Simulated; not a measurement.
What PBE and CCSD(T) cost for B8

B8 has 8 atoms, and is taken here with a charge of +1 and with spin multiplicity 2. A run at the CCSD(T)/def2-SVP level (112 basis functions) took 10 s, on 4 threads of an Intel Xeon Platinum 8488C (Sapphire Rapids), building on an earlier run. Every run below took under a minute.

Neighbour distances: B–B 1.57 to 1.85 Å. Single points, computed with an electronic-structure code. Settings: unrestricted; no search from other starts; started from an earlier run. Hardware for each run: 4 threads of an Intel Xeon Platinum 8488C (Sapphire Rapids).

Method        Basis                      Energy (hartree)  Correlation energy (hartree)  Wall time  Notes
BLYP-D4       def2-TZVP (248 functions)  −198.22613        –                             3.7 s
PBE-D4        def2-TZVP (248 functions)  −197.99250        –                             4.4 s      also forces
r²SCAN-D4     def2-TZVP (248 functions)  −198.16842        –                             12 s
CAM-B3LYP-D4  def2-TZVP (248 functions)  −198.11704        –                             12 s
PBE0-D4       def2-TZVP (248 functions)  −198.01806        –                             11 s
B2PLYP        def2-TZVP (248 functions)  −198.08194        –                             7.5 s      8 frozen orbitals
MP2           def2-TZVP (248 functions)  −197.64272        −0.69707                      5.5 s      8 frozen orbitals
CCSD(T)       def2-SVP (112 functions)   −197.41270        −0.67581                      10 s       8 frozen orbitals

No ratio to PBE-D4/def2-TZVP is drawn for the higher levels, since the runs differ in settings.

The CCSD(T)/def2-SVP run was launched with:
    dft run in.yaml --threads 4 --pin off --events-out ev --progress --plain --max-ram 4787MiB

Times are wall-clock times, each measured once on a host shared with other jobs, which makes it rough. The times of the program are those of a development build of December 2026. The results hold for the settings shown, and need not be converged.
